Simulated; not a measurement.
# Sb at 2 levels of theory: results, times and hardware

The system is a periodic cell of composition Sb. A run at the r²SCAN level (54 atoms, 2×2×2 k mesh) needed 79 s, on 8 threads of an AMD EPYC (Zen 3).

Cell: 54 atoms, space group R-3m, edges of 13.520 Å, angles of 57.1°, 30.21 Å³ per atom. Single point, computed with an electronic-structure code. Settings: plane waves to 500 eV with PAW; a 2×2×2 k mesh; no spin polarisation. r²SCAN took 79 s on 8 threads of an AMD EPYC (Zen 3). Result: no gap.

Another cell: 54 atoms, space group P1, edges of 13.520 Å, angles of 57.1°, 30.21 Å³ per atom. Single point with forces, run with an electronic-structure code. Settings: plane waves to 420 eV with PAW (an earlier set); a 2×2×2 k mesh; no spin polarisation. PBE took 3.2 min on 8 threads of an Arm Neoverse N1. Result: no gap, largest force 0.680 eV/Å.

The forces show that the atoms are well away from equilibrium.

The r²SCAN run was launched with `dft run input.yaml --threads 8 --pin off --max-ram 26624MiB --backend cpu --events-out ev --progress --plain --runs-dir out`.

Each time is the wall time of a single run, in some cases on a host shared with other jobs. The program was a development build of December 2026, and later builds may differ in speed. Results belong to these settings; their convergence is not shown here.
